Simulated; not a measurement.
How long does CCSDT(Q) take for Al2F?

Al2F has 3 atoms, and is taken here as neutral and with spin multiplicity 2. A run at the CCSDT(Q)/cc-pVTZ level (98 basis functions) needed 73 s, on one NVIDIA H100 GPU and 2 threads of an AMD EPYC 7R13 (Zen 3).

Neighbour distances: Al–Al 2.34 Å, Al–F 1.65 Å. Single points, run with an electronic-structure code. Settings: unrestricted.

Method    Basis                       Energy (hartree)  Correlation energy (hartree)  Wall time  Hardware                                            Notes
PBE       cc-pVTZ (98 functions)      −584.38842        –                             8.0 s      1 × NVIDIA H100 + 2 threads, AMD EPYC 7R13 (Zen 3)
r²SCAN    cc-pVTZ (98 functions)      −584.65458        –                             9.5 s      1 × NVIDIA H100 + 2 threads, AMD EPYC 7R13 (Zen 3)
HF        cc-pVTZ (98 functions)      −583.33925        –                             8.0 s      1 thread, AMD EPYC 7R13 (Zen 3)
B3LYP     cc-pVTZ (98 functions)      −584.79392        –                             4.4 s      1 × NVIDIA H100 + 2 threads, AMD EPYC 7R13 (Zen 3)
PBE0      cc-pVTZ (98 functions)      −584.42907        –                             3.5 s      1 × NVIDIA H100 + 2 threads, AMD EPYC 7R13 (Zen 3)
ωB97M-V   cc-pVTZ (98 functions)      −584.69918        –                             5.5 s      1 × NVIDIA H100 + 2 threads, AMD EPYC 7R13 (Zen 3)
PBE-QIDH  cc-pVTZ (98 functions)      −584.23284        –                             6.5 s      1 × NVIDIA H100 + 2 threads, AMD EPYC 7R13 (Zen 3)  11 frozen orbitals
MP2       cc-pVDZ (50 functions)      −583.54884        −0.26683                      12 s       1 thread, Intel Xeon at 2.5 GHz                     11 frozen orbitals
RPA@PBE   cc-pVTZ (98 functions)      −583.90996        −0.60702                      12 s       1 × NVIDIA H100 + 2 threads, AMD EPYC 7R13 (Zen 3)  11 frozen orbitals
CCSD(T)   cc-pVTZ (98 functions)      −583.73094        −0.39168                      10 s       1 × NVIDIA H100 + 2 threads, AMD EPYC 7R13 (Zen 3)  11 frozen orbitals
CCSD(T)   def2-QZVPP (197 functions)  −583.77822        −0.42035                      1.7 min    4 threads, Arm Neoverse V2                          11 frozen orbitals
CCSDT(Q)  cc-pVTZ (98 functions)      −583.73342        −0.39415                      73 s       1 × NVIDIA H100 + 2 threads, AMD EPYC 7R13 (Zen 3)  11 frozen orbitals

No ratio to PBE/cc-pVTZ is drawn for the higher levels, because of different hardware or settings or searches for a lower state. ⟨S²⟩ of the unrestricted determinant reaches 1.31, against 0.75 for a pure spin state. CCSDT(Q)/cc-pVTZ lies 2.48 millihartree below CCSD(T)/cc-pVTZ. The T1 diagnostic reaches 0.097, so coupled cluster is less dependable here than usual.

The CCSDT(Q)/cc-pVTZ run was launched with:
    dft run in.yaml --threads 2 --pin off --events-out ev --progress --plain --max-ram 15360MiB --backend cuda --devices 0, --max-vram 18GiB

Times are wall-clock times, each measured once on a shared host, where other jobs can slow it. Other jobs may have used the GPU too. The program was a development build of December 2026, and later builds may differ in speed. Unless noted, its times include a search for a lower state from other starts. Results belong to these settings; their convergence is not shown here.
